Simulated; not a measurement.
# How long does r²SCAN take for LaNi3?

The system is a crystal of composition LaNi3. A run at the r²SCAN level (4 atoms, 8×8×8 k mesh) finished in 3.3 min, on 2 threads of an Arm Neoverse V2. Every run below took under five minutes.

Cell: 4 atoms, space group Pm-3m, edges of 3.961 Å, angles of 90°, 15.54 Å³ per atom. Single points with forces and stress, run with an electronic-structure code. Settings: an 8×8×8 k mesh. Hardware for each run: 2 threads of an Arm Neoverse V2.
- PBE (plane waves to 420 eV with PAW; no spin polarisation): 2.1 s; no gap, pressure 0.0 GPa
- r²SCAN (plane waves to 500 eV with PAW; spin-polarised; also populations and fields on a grid): 3.3 min; no gap, pressure −3.3 GPa

No cost ratio is given, since the runs differ in settings.

The r²SCAN run was launched with `dft run input.yaml --threads 2 --pin off --max-ram 2662MiB --backend cpu --events-out ev --progress --plain --runs-dir out`.

Times are wall-clock times, each measured once on a host shared with other jobs, which makes it rough. The times of the program are those of a development build of December 2026. With spin, its times can include a search for a lower state. Some runs may not have reached the lowest state. Results belong to these settings; their convergence is not shown here.
